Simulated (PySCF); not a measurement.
# What PBE0 and B3LYP cost for C4H2BrClO2

C4H2BrClO2 (SMILES O=C1OCC(Br)=C1Cl) has 10 atoms, and is taken here as neutral and with spin multiplicity 1. An NMR calculation at the B3LYP/pcSseg-1 level (177 basis functions) took 22 s in PySCF, on 1 thread of an Arm Neoverse V1. Every run below took under a minute.

Neighbour distances include: C–Br 1.88 Å, C–Cl 1.69 Å, C–O 1.19 to 1.42 Å, C–C 1.34 to 1.50 Å. NMR calculation, computed with PySCF 2.14.0 (with in-house routines). Settings: pcSseg-1 (177 functions); density fitting; continuum solvent, tetrahydrofuran. B3LYP took 22 s on 1 thread of an Arm Neoverse V1. Result: mean C shielding 41.2 ppm, mean H shielding 26.54 ppm, HOMO–LUMO gap 5.64 eV.

Another geometry was used too. Neighbour distances include: C–Br 1.86 Å, C–Cl 1.69 Å, C–O 1.19 to 1.41 Å, C–C 1.34 to 1.50 Å. NMR calculation with field gradients, run with PySCF 2.14.0 (with in-house routines). Settings: pcSseg-1 (177 functions); density fitting. PBE0 took 25 s on 1 thread of an Arm Neoverse V1. Result: mean C shielding 50.3 ppm, mean H shielding 26.80 ppm, HOMO–LUMO gap 6.04 eV.

Times are wall-clock times, each measured once on a host shared with other jobs, which makes it rough. Results belong to these settings; their convergence is not shown here.
